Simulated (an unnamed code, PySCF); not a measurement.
# C4H7FO2S: results and run times by method

C4H7FO2S (SMILES CC1CS(=O)(=O)C1F) has 15 atoms, and is taken here as neutral and with spin multiplicity 1.

Neighbour distances include: S–O 1.43 Å, C–S 1.83 to 1.86 Å, C–F 1.35 Å, C–C 1.52 to 1.54 Å. Single points, run with the unnamed code. Each one ran with 4 threads of an Arm Neoverse V1.

| Method | Basis | Energy (hartree) | Wall time | Notes |
| --- | --- | --- | --- | --- |
| r²SCAN-D4 | def2-SVP (151 functions) | −804.36312 | 2.2 s | no search from other starts |
| HF | STO-3G (51 functions) | −792.20560 | 0.24 s |  |

Another geometry was used too. Neighbour distances include: S–O 1.43 Å, C–S 1.83 to 1.86 Å, C–F 1.36 Å, C–C 1.52 to 1.53 Å. NMR calculation with field gradients, computed with PySCF 2.14.0 (with in-house routines). Settings: pcSseg-1 (178 functions); density fitting; PBE0. Result: mean C shielding 123.7 ppm, mean H shielding 28.85 ppm, HOMO–LUMO gap 8.88 eV.

The r²SCAN-D4/def2-SVP run was launched with `dft run input.yaml --threads 4 --pin off --max-ram 7830MiB --events-out events.jsonl --progress --plain --runs-dir runs`.

Times are wall-clock times, each measured once on a host shared with other jobs, which makes it rough. The times of the unnamed code are those of a development build of December 2026. Unless noted, its times include a search for a lower state from other starts. The results hold for the settings shown, and need not be converged.
